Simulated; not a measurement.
# NaMg26O27: results and run times by method

The system is a supercell of composition NaMg26O27 with a charge of −1 per cell. A run at the r²SCAN level (54 atoms, 3×3×3 k mesh) took 2.6 min, on 1 thread of an Arm Neoverse V1. Every run below took under five minutes.

Starting cell: 54 atoms, edges of 8.564 Å, angles of 60°, 8.22 Å³ per atom. Relaxation of the atoms, run with an electronic-structure code. Further output: populations and field gradients. Settings: plane waves to 420 eV with PAW; a 3×3×3 k mesh; no spin polarisation. PBE took 24 s on 4 threads of an Intel Xeon Platinum 8375C (Ice Lake). Result: gap 6.05 eV.

Another structure of this composition: 54 atoms, edges of 8.946 Å, angles of 60°, 9.37 Å³ per atom. Single point with forces, stress, populations and field gradients, run with an electronic-structure code. Settings: plane waves to 500 eV with PAW; a 3×3×3 k mesh; no spin polarisation. r²SCAN took 2.6 min on 1 thread of an Arm Neoverse V1. Result: gap 5.58 eV, largest force 0.052 eV/Å.

The r²SCAN run was launched with `dft run input.yaml --threads 1 --pin off --max-ram 3072MiB --backend cpu --events-out ev --progress --plain --runs-dir out`.

Times are wall-clock times, each measured once on a host shared with other jobs, which makes it rough. The times of the program are those of a development build of December 2026. Gaps lie between the cell's highest filled and lowest empty level on the k mesh. The results hold for the settings shown, and need not be converged.
